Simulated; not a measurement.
# CH4AlBFGaO at 4 levels of theory: results, times and hardware

CH4AlBFGaO has 10 atoms, and is taken here with a charge of +1 and with spin multiplicity 2. A run at the CCSD(T)/def2-mTZVPP level (164 basis functions) finished in 70 s, on 4 threads of an AMD EPYC 9R45 (Zen 5). Every run below took under five minutes.

Neighbour distances include: Ga–Al 2.96 Å, Ga–O 1.78 Å, Ga–C 2.08 Å, Ga–B 2.00 Å. Single points, run with an electronic-structure code. Each run used 4 threads of an AMD EPYC 9R45 (Zen 5).

| Method | Basis | Energy (hartree) | Correlation energy (hartree) | Wall time | Notes |
| --- | --- | --- | --- | --- | --- |
| revPBE-D3(BJ) | STO-3G (51 functions) | −2378.50232 | – | 3.2 s | restricted open-shell; also forces |
| HF | x2c-TZVPPall (270 functions) | −2423.74846 | – | 13 s | unrestricted; scalar-relativistic; also forces |
| r²SCAN50-D3(BJ)-ATM | def2-TZVPD (287 functions) | −2407.27430 | – | 48 s | unrestricted |
| CCSD(T) | def2-mTZVPP (164 functions) | −2405.11956 | −0.94634 | 70 s | 18 frozen orbitals; restricted open-shell |

No ratio to revPBE-D3(BJ)/STO-3G is drawn for r²SCAN50-D3(BJ)-ATM/def2-TZVPD or CCSD(T)/def2-mTZVPP, since the runs differ in settings.

The CCSD(T)/def2-mTZVPP run was launched with `dft run in.yaml --threads 4 --pin off --events-out ev --progress --plain --max-ram 10444MiB`.

Times are wall-clock times, each measured once on a host shared with other jobs, which makes it rough. The times of the program are those of a development build of December 2026. Unless noted, its times include a search for a lower state from other starts. The results hold for the settings shown, and need not be converged.
